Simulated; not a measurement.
C4H11BrSi: results and run times by method

C4H11BrSi (SMILES CC[SiH](Br)CC) has 17 atoms, and is taken here as neutral and with spin multiplicity 1. A run at the CCSD(T)/def2-SVP level (161 basis functions) needed 48 s, on 4 threads of an Arm Neoverse V2. Every run below took under a minute.

Neighbour distances include: Si–Br 2.26 Å, Si–C 1.88 Å, C–C 1.53 to 1.54 Å, Si–H 1.49 Å. Single points, computed with an electronic-structure code. Each one ran with 4 threads of an Arm Neoverse V2.

Method   Basis                       Energy (hartree)  Correlation energy (hartree)  Wall time  Notes
MP2      def2-TZVPP (368 functions)  −3020.47601       −1.10927                      11 s       18 frozen orbitals
CCSD(T)  def2-SVP (161 functions)    −3019.78644       −1.01000                      48 s       18 frozen orbitals

No cost ratio is given, since the runs differ in settings.

Another geometry was used too. Neighbour distances include: Si–Br 2.24 Å, Si–C 1.90 Å, C–C 1.52 to 1.53 Å, Si–H 1.46 Å. Single point, run with an electronic-structure code. Settings: def2-SVP (161 functions); no search from other starts. r²SCAN-D4 took 2.1 s on 4 threads of an Arm Neoverse V2. Result: energy −3022.10826 hartree.

The CCSD(T)/def2-SVP run was launched with:
    dft run input.yaml --threads 4 --pin off --max-ram 7830MiB --events-out events.jsonl --progress --plain --runs-dir runs

Each time is the wall time of a single run on a host shared with other jobs, which makes it rough. The times of the program are those of a development build of December 2026. Unless noted, its times include a search for a lower state from other starts. Results belong to these settings; their convergence is not shown here.
